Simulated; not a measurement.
# CeSiI at 2 levels of theory: results, times and hardware

The system is a crystal of composition CeSiI. A run at the r²SCAN level (6 atoms, 8×8×4 k mesh) finished in 38 s, on 4 threads of an Arm Neoverse V2.

Starting cell: 6 atoms, space group P-3m1, edges of 4.198, 4.198 and 12.168 Å, angles of 90°, 90° and 120°, 30.95 Å³ per atom. Relaxation of cell and atoms, run with an electronic-structure code. Settings: plane waves to 420 eV with PAW; a 6×6×2 k mesh; no spin polarisation. PBEsol-D3(BJ) took 46 s on 1 thread of an Intel Xeon Platinum 8488C (Sapphire Rapids). Result: relaxed volume 26.05 Å³/atom, no gap.

Another cell: 6 atoms, space group P-3m1, edges of 4.196, 4.196 and 12.087 Å, angles of 90°, 90° and 120°, 30.72 Å³ per atom. Single point with forces and stress, computed with an electronic-structure code. Settings: plane waves to 500 eV with PAW; an 8×8×4 k mesh; no spin polarisation. r²SCAN took 38 s on 4 threads of an Arm Neoverse V2. Result: no gap, pressure −2.6 GPa, largest force 0.770 eV/Å.

The forces show that the atoms are well away from equilibrium.

The r²SCAN run was launched with `dft run input.yaml --threads 4 --pin off --max-ram 7168MiB --backend cpu --events-out ev --progress --plain --runs-dir out`.

Times are wall-clock times, each measured once on a shared host, where other jobs can slow it. The times of the program are those of a development build of December 2026. Results belong to these settings; their convergence is not shown here.
